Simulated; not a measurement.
# The cost of calculations on CH4AlNOS

CH4AlNOS (SMILES N=[C](O)[AlH][SH]) has 9 atoms, and is taken here as neutral and with spin multiplicity 1. A run at the CCSD(T)/def2-TZVPP level (233 basis functions) took 90 s, on 4 threads of an Arm Neoverse V1. Every run below took under five minutes.

Neighbour distances include: Al–S 2.18 Å, Al–C 1.98 Å, C–O 1.36 Å, C–N 1.27 Å. Single points, run with an electronic-structure code. Each one ran with 4 threads of an Arm Neoverse V1.

| Method | Basis | Energy (hartree) | Correlation energy (hartree) | HOMO–LUMO gap (eV) | Dipole (D) | Wall time | Notes |
| --- | --- | --- | --- | --- | --- | --- | --- |
| PBE-D4 | def2-TZVPP (233 functions) | −810.74064 | – | 4.03 | 2.63 | 2.3 s | also forces |
| r²SCAN-D4 | def2-TZVPP (233 functions) | −811.09122 | – | 4.55 | 2.70 | 4.5 s | also forces |
| B3LYP-D4 | def2-TZVPP (233 functions) | −811.28726 | – | 5.76 | 2.59 | 4.2 s | also forces |
| PBE0-D4 | def2-TZVPP (233 functions) | −810.79414 | – | 6.22 | – | 2.9 s |  |
| ωB97X-V | def2-TZVPP (233 functions) | −811.07569 | – | 10.54 | – | 7.0 s |  |
| B2PLYP | def2-TZVPP (233 functions) | −810.86577 | – | – | – | 4.9 s | 13 frozen orbitals |
| MP2 | def2-QZVPP (431 functions) | −810.02139 | −0.91381 | – | – | 17 s | 13 frozen orbitals |
| CCSD(T) | def2-TZVPP (233 functions) | −810.00502 | −0.92322 | – | – | 90 s | 13 frozen orbitals |

At the same numerical settings on the same kind of machine, r²SCAN-D4/def2-TZVPP took about 2.0 times as long as PBE-D4/def2-TZVPP, and B3LYP-D4/def2-TZVPP about 1.8 times. No ratio to PBE-D4/def2-TZVPP is drawn for the other higher levels, since the runs differ in settings.

Neighbour distances at the start include: Al–S 2.20 Å, Al–C 1.99 Å, C–O 1.37 Å, C–N 1.28 Å. Geometry optimisations, run with an electronic-structure code.

| Method | Basis | Energy (hartree) | Dipole (D) | Wall time | Hardware |
| --- | --- | --- | --- | --- | --- |
| r²SCAN-D4 | def2-SVP (98 functions) | −810.66586 | 3.08 | 2.1 min | 1 thread, Arm Neoverse V1 |
| PBE0-D4 | def2-TZVP (191 functions) | −810.79084 | 2.75 | 55 s | 4 threads, Arm Neoverse V1 |

No ratio is drawn from the two times, since the runs differ in hardware and settings.

The CCSD(T)/def2-TZVPP run was launched with `dft run in.yaml --threads 4 --pin off --events-out ev --progress --plain --max-ram 10444MiB`.

Times are wall-clock times, each measured once on a host shared with other jobs, which makes it rough. The program was a development build of December 2026, and later builds may differ in speed. Unless noted, its times include a search for a lower state from other starts. The results hold for the settings shown, and need not be converged.
